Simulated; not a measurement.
# The cost of calculations on NbMnSi

The system is a crystal of composition NbMnSi. A run at the r²SCAN level (18 atoms, 6×6×5 k mesh) needed 57 s, on 4 threads of an Intel Xeon Platinum 8488C (Sapphire Rapids).

Cell: 18 atoms, space group P-62m, edges of 6.416, 6.416 and 7.106 Å, angles of 90°, 90° and 120°, 14.07 Å³ per atom. Single points with forces and stress, computed with an electronic-structure code. Settings: a 6×6×5 k mesh; no spin polarisation. Each one ran with 4 threads of an Intel Xeon Platinum 8488C (Sapphire Rapids).
- PBE (plane waves to 420 eV with PAW (an earlier set)): 19 s; no gap, pressure −4.6 GPa, largest force 0.143 eV/Å
- r²SCAN (plane waves to 500 eV with PAW (an earlier set); also fields on a grid): 57 s; no gap, pressure −7.9 GPa, largest force 0.139 eV/Å

No ratio is drawn from the two times, since the runs differ in settings.

The r²SCAN run was launched with `dft run input.yaml --threads 4 --pin off --max-ram 10240MiB --backend cpu --events-out ev --progress --plain --runs-dir out`.

Each time is the wall time of a single run on a host shared with other jobs, which makes it rough. The times of the program are those of a development build of December 2026. Results belong to these settings; their convergence is not shown here.
